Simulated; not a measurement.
# Si2H8O: results and run times by method

Si2H8O (SMILES O.[SiH3][SiH3]) has 11 atoms, and is taken here as neutral and with spin multiplicity 1. A run at the CCSD(T)/def2-TZVPPD level (272 basis functions) finished in 97 s, on 4 threads of an Arm Neoverse V2.

Neighbour distances: Si–Si 2.34 Å, Si–H 1.48 to 1.49 Å, O–H 0.96 Å. No bond of normal length joins H2O and Si2H6, which come within 2.99 Å. Single points, run with an electronic-structure code. Each run used 4 threads of an Arm Neoverse V2.

| Method | Basis | Energy (hartree) | Correlation energy (hartree) | HOMO–LUMO gap (eV) | Wall time | Notes |
| --- | --- | --- | --- | --- | --- | --- |
| PBE-D4 | def2-TZVPPD (272 functions) | −658.66455 | – | – | 1.9 s |  |
| revPBE-D4 | def2-TZVPPD (272 functions) | −658.92990 | – | – | 1.9 s |  |
| B97M-V | def2-TZVPPD (272 functions) | −658.88520 | – | – | 7.5 s |  |
| r²SCAN-D4 | def2-TZVPPD (272 functions) | −658.96106 | – | – | 4.1 s |  |
| HF | STO-3G (31 functions) | −649.65613 | – | – | 0.10 s |  |
| B3LYP-D4 | def2-TZVPPD (272 functions) | −659.12304 | – | – | 2.6 s |  |
| PBE0-D4 | def2-TZVPPD (272 functions) | −658.72883 | – | 7.72 | 2.8 s |  |
| ωB97M-V | def2-TZVPPD (272 functions) | −658.96111 | – | – | 8.5 s |  |
| B2PLYP | def2-TZVPPD (272 functions) | −658.75737 | – | – | 5.0 s | 11 frozen orbitals |
| MP2 | def2-QZVPPD (482 functions) | −658.01970 | −0.56987 | – | 17 s | 11 frozen orbitals |
| CCSD(T) | def2-TZVPPD (272 functions) | −658.03444 | −0.60567 | – | 97 s | 11 frozen orbitals |

At the same numerical settings on the same kind of machine, ωB97M-V/def2-TZVPPD took about 4.4 times as long as PBE-D4/def2-TZVPPD, B2PLYP/def2-TZVPPD about 2.6 times and CCSD(T)/def2-TZVPPD about 50 times. No ratio to PBE-D4/def2-TZVPPD is drawn for MP2/def2-QZVPPD, since the runs differ in settings.

The CCSD(T)/def2-TZVPPD run was launched with `dft run in.yaml --threads 4 --pin off --events-out ev --progress --plain --max-ram 9574MiB`.

Times are wall-clock times, each measured once on a host shared with other jobs, which makes it rough. The program was a development build of December 2026, and later builds may differ in speed. Unless noted, its times include a search for a lower state from other starts. The results hold for the settings shown, and need not be converged.
